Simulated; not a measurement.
# CHBF4O: results and run times by method

CHBF4O has 8 atoms, and is taken here with a charge of +1 and with spin multiplicity 2. A run at the CCSD(T)/def2-SVP level (103 basis functions) finished in 11 min, on 1 thread of an Arm Neoverse V1.

Neighbour distances include: C–F 1.32 to 1.33 Å, B–F 1.31 Å, C–O 1.35 Å, B–O 1.37 Å. Single points, run with an electronic-structure code. Settings: def2-SVP (103 functions); unrestricted. Each run used 1 thread of an Arm Neoverse V1.

| Method | Energy (hartree) | Correlation energy (hartree) | Wall time | Notes |
| --- | --- | --- | --- | --- |
| PBE | −536.86447 | – | 41 s |  |
| SVWN5 | −533.74365 | – | 19 s |  |
| r²SCAN | −537.14363 | – | 3.0 min |  |
| HF | −534.96103 | – | 20 s |  |
| B3LYP | −537.37042 | – | 58 s |  |
| BHLYP | −537.13475 | – | 48 s |  |
| PBE0 | −536.83790 | – | 44 s |  |
| MP2 | −536.03955 | −1.07852 | 22 s | 7 frozen orbitals |
| CCSD(T) | −536.09890 | −1.13787 | 11 min | 7 frozen orbitals |

No ratio to PBE is drawn for the higher levels, because of different settings or searches for a lower state. MP2 gives 95 % of the correlation energy of CCSD(T).

The CCSD(T) run was launched with `dft run run.yaml --threads 1 --pin off --max-ram 2610MiB --events-out events.jsonl --progress --plain --runs-dir runs`.

Each time is the wall time of a single run on a host shared with other jobs, which makes it rough. The times of the program are those of a development build of December 2026. Unless noted, its times include a search for a lower state from other starts. Results belong to these settings; their convergence is not shown here.
